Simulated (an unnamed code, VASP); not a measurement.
# Timings for Sc2H: r²SCAN

The system is a periodic cell of composition Sc2H. A relaxation of cell and atoms at the r²SCAN level (3 atoms, 14×14×8 k mesh) needed 1.9 min in the unnamed code, on 1 thread of an Intel Xeon at 2.7 GHz.

Starting cell: 3 atoms, edges of 3.324, 3.324 and 5.100 Å, angles of 90.1°, 90.1° and 60.1°, 16.29 Å³ per atom. Relaxation of cell and atoms, computed with the unnamed code. Settings: plane waves to 500 eV with PAW; a 14×14×8 k mesh; no spin polarisation. r²SCAN took 1.9 min on 1 thread of an Intel Xeon at 2.7 GHz. Result: relaxed volume 16.32 Å³/atom, no gap.

Another cell: 3 atoms, space group P-3m1, edges of 3.324, 3.324 and 5.106 Å, angles of 90°, 90° and 60°, 16.28 Å³ per atom. Single point with forces and stress, run with VASP 6.6.1. Settings: plane waves to 520 eV with PAW (H, Sc_sv); a 14×14×8 k mesh; no spin polarisation; PBE with 1 MPI rank on an AMD EPYC 9R45 (Zen 5). Result: no gap, pressure 0.1 GPa, largest force 0.008 eV/Å.

A busy host probably lengthened the run of PBE.

The r²SCAN run was launched with `dft run input.yaml --threads 1 --pin off --max-ram 2560MiB --backend cpu --events-out ev --progress --plain --runs-dir out`.

Times are wall-clock times, each measured once on a host shared with other jobs, which makes it rough. The times of the unnamed code are those of a development build of December 2026. The results hold for the settings shown, and need not be converged.
